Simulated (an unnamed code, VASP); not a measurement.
# The cost of calculations on PbSi

The system is a crystal of composition PbSi. A relaxation of cell and atoms at the r²SCAN level (4 atoms, 12×12×6 k mesh) took 2.3 min in the unnamed code, on 1 thread of a virtual AMD Turin (Zen 5).

Starting cell: 4 atoms, space group P6_3mc, edges of 4.387, 4.387 and 7.170 Å, angles of 90°, 90° and 120°, 29.87 Å³ per atom. Relaxation of cell and atoms, run with the unnamed code. Settings: plane waves to 500 eV with PAW; a 12×12×6 k mesh; no spin polarisation. r²SCAN took 2.3 min on 1 thread of a virtual AMD Turin (Zen 5). Result: relaxed volume 29.85 Å³/atom, no gap.

Starting cell: 4 atoms, space group P6_3mc, edges of 4.556, 4.556 and 7.426 Å, angles of 90°, 90° and 120°, 33.37 Å³ per atom. Relaxation of cell and atoms, run with VASP 6.6.1. Settings: plane waves to 600 eV with PAW (Pb_d, Si); a 10×10×6 k mesh; no spin polarisation; PBE. Result: relaxed volume 30.91 Å³/atom, no gap.

The r²SCAN run was launched with `dft run input.yaml --threads 1 --pin off --max-ram 2560MiB --backend cpu --events-out ev --progress --plain --runs-dir out`.

Each time is the wall time of a single run on a shared host, where other jobs can slow it. The times of the unnamed code are those of a development build of December 2026. The results hold for the settings shown, and need not be converged.
